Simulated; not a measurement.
# The cost of calculations on C2H4OSi

C2H4OSi has 8 atoms, and is taken here as neutral and with spin multiplicity 1. A geometry optimisation at the PBE0-D4/def2-TZVP level (154 basis functions) took 50 s, on 2 threads of an Intel Xeon Platinum 8488C (Sapphire Rapids).

Neighbour distances at the start include: Si–O 1.69 Å, Si–C 2.01 Å, C–C 1.39 Å, O–H 0.98 Å. Geometry optimisation, run with an electronic-structure code. Settings: def2-TZVP (154 functions). PBE0-D4 took 50 s on 2 threads of an Intel Xeon Platinum 8488C (Sapphire Rapids). Result: energy −443.08986 hartree, dipole 0.12 D.

Neighbour distances at the start include: Si–O 1.64 Å, Si–C 1.93 Å, C–C 1.40 Å, O–H 0.97 Å. Geometry optimisation, run with an electronic-structure code. Settings: def2-SVP (80 functions). PBE-D4 took 12 s on 2 threads of an Intel Xeon Platinum 8488C (Sapphire Rapids). Result: energy −442.66606 hartree, dipole 3.82 D.

The PBE0-D4/def2-TZVP run was launched with `dft run in.yaml --threads 2 --pin off --events-out ev --progress --plain --max-ram 4352MiB`.

Each time is the wall time of a single run on a host shared with other jobs, which makes it rough. The times of the program are those of a development build of December 2026. Unless noted, its times include a search for a lower state from other starts. The results hold for the settings shown, and need not be converged.
